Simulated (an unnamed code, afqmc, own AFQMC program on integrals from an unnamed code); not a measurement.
# How long does CCSD(T) take for InO2?

InO2 has 3 atoms, and is taken here as neutral and with spin multiplicity 4, which need not be its ground state. A run at the CCSD(T)/def2-QZVPP level (196 basis functions) finished in 23 s in the unnamed code, on one NVIDIA H100 GPU and 1 thread of an AMD EPYC 7R13 (Zen 3).

Neighbour distances: In–O 1.86 Å. Single points, run with the unnamed code. Settings: unrestricted; core potential.

| Method | Basis | Energy (hartree) | Correlation energy (hartree) | Wall time | Hardware | Notes |
| --- | --- | --- | --- | --- | --- | --- |
| PBE | def2-SVP (54 functions) | −340.08004 | – | 10 s | 1 thread, Arm Neoverse V2 |  |
| revPBE | def2-SVP (54 functions) | −340.23603 | – | 14 s | 1 thread, Arm Neoverse V2 |  |
| r²SCAN | def2-SVP (54 functions) | −340.22550 | – | 26 s | 1 thread, AMD EPYC 7R13 (Zen 3) |  |
| HF | def2-SVP (54 functions) | −338.63072 | – | 2.6 s | 1 thread, Arm Neoverse V2 |  |
| B3LYP | def2-SVP (54 functions) | −340.28948 | – | 7.5 s | 1 thread, Arm Neoverse V2 |  |
| PBE0 | def2-SVP (54 functions) | −340.06427 | – | 3.9 s | 1 thread, AMD EPYC 7R13 (Zen 3) |  |
| ωB97M-V | def2-SVP (54 functions) | −340.12367 | – | 14 s | 1 thread, AMD EPYC 7R13 (Zen 3) |  |
| PBE-QIDH | def2-SVP (54 functions) | −339.70639 | – | 8.5 s | 1 thread, Arm Neoverse V2 | 11 frozen orbitals |
| MP2 | def2-SVP (54 functions) | −338.95091 | −0.32018 | 11 s | 1 thread, Arm Neoverse V2 | 11 frozen orbitals; also forces |
| RPA@PBE | def2-SVP (54 functions) | −339.14997 | −0.73550 | 15 s | 1 thread, Arm Neoverse V2 | 11 frozen orbitals |
| CCSD(T) | def2-SVP (54 functions) | −338.98595 | −0.35523 | 28 s | 1 thread, Arm Neoverse V2 | 11 frozen orbitals; also forces |
| CCSD(T) | def2-QZVPP (196 functions) | −339.35303 | −0.49887 | 23 s | 1 × NVIDIA H100 + 1 thread, AMD EPYC 7R13 (Zen 3) | 11 frozen orbitals |
| BCCD(T) | def2-SVP (54 functions) | −338.98601 | −0.35529 | 21 s | 1 thread, Arm Neoverse V2 | 11 frozen orbitals |
| CCSDT(Q) | def2-SVP (54 functions) | −338.98994 | −0.35920 | 2.3 min | 1 thread, Arm Neoverse V2 | 11 frozen orbitals |

No ratio to PBE/def2-SVP is drawn for the higher levels, because of different hardware or settings or searches for a lower state. CCSDT(Q)/def2-SVP lies 3.99 millihartree below CCSD(T)/def2-SVP.

The geometry is the same as above. Single point, computed with afqmc (an in-house AFQMC program). Settings: def2-SVP (54 functions); unrestricted; 15 correlated electrons; integrals made beforehand; AFQMC/HF (phaseless, with the HF trial state; statistical error 1.12 millihartree) on one NVIDIA H100 GPU and 2 threads of an AMD EPYC 7R13 (Zen 3). Result: energy −338.98523 hartree.

The CCSD(T)/def2-QZVPP run was launched with `dft run in.yaml --threads 1 --pin off --events-out ev --progress --plain --max-ram 15360MiB --backend cuda --devices 0, --max-vram 18GiB`.

Each time is the wall time of a single run on a host shared with other jobs, which makes it rough. Other jobs may have used the GPU too. The times of the unnamed code are those of a development build of December 2026. Unless noted, its times include a search for a lower state from other starts. The results hold for the settings shown, and need not be converged.
